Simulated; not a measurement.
# CH5SSi: results and run times by method

CH5SSi has 8 atoms, and is taken here with a charge of −1 and with spin multiplicity 1. A run at the CCSD(T)/def2-TZVPPD level (221 basis functions) finished in 70 s, on 2 threads of an Arm Neoverse V2. Every run below took under five minutes.

Neighbour distances include: C–S 1.65 Å, Si–C 1.91 Å, S–H 1.38 to 1.45 Å, Si–H 1.54 to 1.55 Å. Single points, run with an electronic-structure code. Settings: def2-TZVPPD (221 functions). Each run used 2 threads of an Arm Neoverse V2.

| Method | Energy (hartree) | Correlation energy (hartree) | HOMO–LUMO gap (eV) | Wall time | Notes |
| --- | --- | --- | --- | --- | --- |
| PBE-D4 | −728.36639 | – | – | 3.1 s |  |
| r²SCAN-D4 | −728.65281 | – | – | 4.8 s |  |
| B3LYP-D4 | −728.78848 | – | – | 3.4 s |  |
| PBE0-D4 | −728.42284 | – | 2.51 | 3.4 s |  |
| ωB97M-V | −728.64761 | – | – | 12 s |  |
| CCSD(T) | −727.71413 | −0.59131 | – | 70 s | 11 frozen orbitals |

At the same numerical settings on the same kind of machine, r²SCAN-D4 took about 1.5 times as long as PBE-D4, ωB97M-V about 3.9 times and CCSD(T) about 22 times. The highest filled level lies above zero in at least one run, where the extra charge is then held only by the finite basis.

The CCSD(T) run was launched with `dft run in.yaml --threads 2 --pin off --events-out ev --progress --plain --max-ram 4352MiB`.

Times are wall-clock times, each measured once on a host shared with other jobs, which makes it rough. The program was a development build of December 2026, and later builds may differ in speed. Unless noted, its times include a search for a lower state from other starts. The results hold for the settings shown, and need not be converged.
